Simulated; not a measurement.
# ZrO2: results and run times by method

The system is a crystal of composition ZrO2. A relaxation of cell and atoms at the r²SCAN+rVV10 level (3 atoms, 8×8×8 k mesh) needed 66 s, on 2 threads of an Arm Neoverse V2. Every run below took under five minutes.

Starting cell: 3 atoms, space group R3m, edges of 5.332 Å, angles of 34°, 14.08 Å³ per atom. Relaxation of cell and atoms, computed with an electronic-structure code. Settings: plane waves to 500 eV with PAW; an 8×8×8 k mesh; no spin polarisation. r²SCAN+rVV10 took 66 s on 2 threads of an Arm Neoverse V2. Result: relaxed volume 13.25 Å³/atom, gap 1.38 eV.

Starting cell: 12 atoms, space group R3, edges of 5.103 Å, angles of 89.7°, 11.07 Å³ per atom. Relaxation of the atoms, computed with an electronic-structure code. Further output: fields on a grid and polarisation. Settings: plane waves to 560 eV with PAW; a 4×4×4 k mesh; no spin polarisation. PBEsol took 49 s on 4 threads of an Intel Xeon Platinum 8259CL (Cascade Lake). Result: gap 4.07 eV.

The r²SCAN+rVV10 run was launched with `dft run input.yaml --threads 2 --pin off --max-ram 2211MiB --backend cpu --events-out ev --progress --plain --runs-dir out`.

Each time is the wall time of a single run on a host shared with other jobs, which makes it rough. The times of the program are those of a development build of December 2026. Gaps are read on the k mesh, which can miss the band edges. The results hold for the settings shown, and need not be converged.
